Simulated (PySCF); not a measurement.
# C10H11BGeO2: results and run times by method

C10H11BGeO2 (SMILES OB(O)c1cccc2c[c]([GeH3])cc-2c1) has 25 atoms, and is taken here as neutral and with spin multiplicity 1. A run at the B3LYP/6-31G* level (236 basis functions) took 30 s in PySCF, on 1 thread of an AMD EPYC 7B13 (Zen 3).

Neighbour distances include: Ge–C 1.94 Å, B–O 1.35 to 1.36 Å, C–C 1.38 to 1.48 Å, B–C 1.59 Å. NMR calculation, computed with PySCF 2.14.0 (with in-house routines). Settings: 6-31G* (236 functions); density fitting. mPW1PW91 took 64 s on 1 thread of an AMD EPYC 7B13 (Zen 3). Result: mean C shielding 67.1 ppm, mean H shielding 26.08 ppm, HOMO–LUMO gap 3.65 eV.

The geometry is the same as above. Single point, run with PySCF 2.14.0 (with in-house routines). Settings: 6-31G* (236 functions); density fitting. B3LYP took 30 s on 1 thread of an AMD EPYC 7B13 (Zen 3). Result: energy −2639.79229 hartree, HOMO–LUMO gap 3.34 eV, dipole 1.33 D.

Times are wall-clock times, each measured once on a shared host, where other jobs can slow it. Results belong to these settings; their convergence is not shown here.
